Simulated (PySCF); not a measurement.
Timings for CH3O3S: PBE, HSE06 and more

CH3O3S (SMILES C=S(=O)([O-])O) has 8 atoms, and is taken here with a charge of −1 and with spin multiplicity 1. A run at the HSE06/ma-def2-TZVP level (199 basis functions) took 18 s in PySCF, on 1 thread of an Arm Neoverse V1. Every run below took under a minute.

Neighbour distances: S–O 1.48 to 1.70 Å, C–S 1.67 Å, O–H 0.97 Å, C–H 1.09 Å. Single points, computed with PySCF 2.14.0 (with in-house routines). Settings: ma-def2-TZVP (199 functions); density fitting. Each one ran with 1 thread of an Arm Neoverse V1.

Method       Energy (hartree)  HOMO–LUMO gap (eV)  Wall time
PBE-D3(BJ)   −663.47767        3.02                17 s
HF           −661.81213        8.57                2.6 s
HSE06        −663.52970        3.99                18 s
PBE0-D3(BJ)  −663.49429        4.65                7.8 s

On like hardware and at like settings, PBE0-D3(BJ) took about 0.46 times as long as PBE-D3(BJ). A ratio under one can come from fewer iterations or a quieter host. The highest filled level lies above zero in at least one run, where the extra charge is then held only by the finite basis.

Each time is the wall time of a single run on a host shared with other jobs, which makes it rough. The results hold for the settings shown, and need not be converged.
